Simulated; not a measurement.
# Timings for ZnB7: PBE, CCSD(T) and more

ZnB7 has 8 atoms, and is taken here with a charge of −1 and with spin multiplicity 1. A run at the CCSD(T)/def2-SVPD level (174 basis functions) took 34 s, on 4 threads of an Intel Xeon Platinum 8259CL (Cascade Lake), building on an earlier run. Every run below took under a minute.

Neighbour distances: Zn–B 2.49 Å, B–B 1.57 to 1.78 Å. Single points, computed with an electronic-structure code. Settings: no search from other starts; started from an earlier run. Each one ran with 4 threads of an Intel Xeon Platinum 8259CL (Cascade Lake).

| Method | Basis | Energy (hartree) | Correlation energy (hartree) | HOMO–LUMO gap (eV) | Wall time | Notes |
| --- | --- | --- | --- | --- | --- | --- |
| LDA | def2-TZVPD (310 functions) | −1948.45835 | – | 2.06 | 3.4 s |  |
| PBE-D4 | def2-TZVPD (310 functions) | −1952.72158 | – | 2.12 | 9.0 s | also forces |
| r²SCAN-D4 | def2-TZVPD (310 functions) | −1953.11393 | – | 2.39 | 10 s |  |
| HSE06-D4 | def2-TZVPD (310 functions) | −1952.73494 | – | 2.76 | 9.0 s |  |
| PBE0-D4 | def2-TZVPD (310 functions) | −1952.74840 | – | 3.46 | 8.5 s |  |
| PBE-QIDH | def2-TZVPD (310 functions) | −1952.41967 | – | – | 16 s | 16 frozen orbitals |
| MP2 | def2-TZVPD (310 functions) | −1951.51927 | −1.18924 | – | 18 s | 16 frozen orbitals |
| CCSD(T) | def2-SVPD (174 functions) | −1950.94242 | −1.02570 | – | 34 s | 16 frozen orbitals |

No ratio to PBE-D4/def2-TZVPD is drawn for the higher levels, since the runs differ in settings.

The CCSD(T)/def2-SVPD run was launched with `dft run in.yaml --threads 4 --pin off --events-out ev --progress --plain --max-ram 4787MiB`.

Times are wall-clock times, each measured once on a shared host, where other jobs can slow it. The times of the program are those of a development build of December 2026. The results hold for the settings shown, and need not be converged.
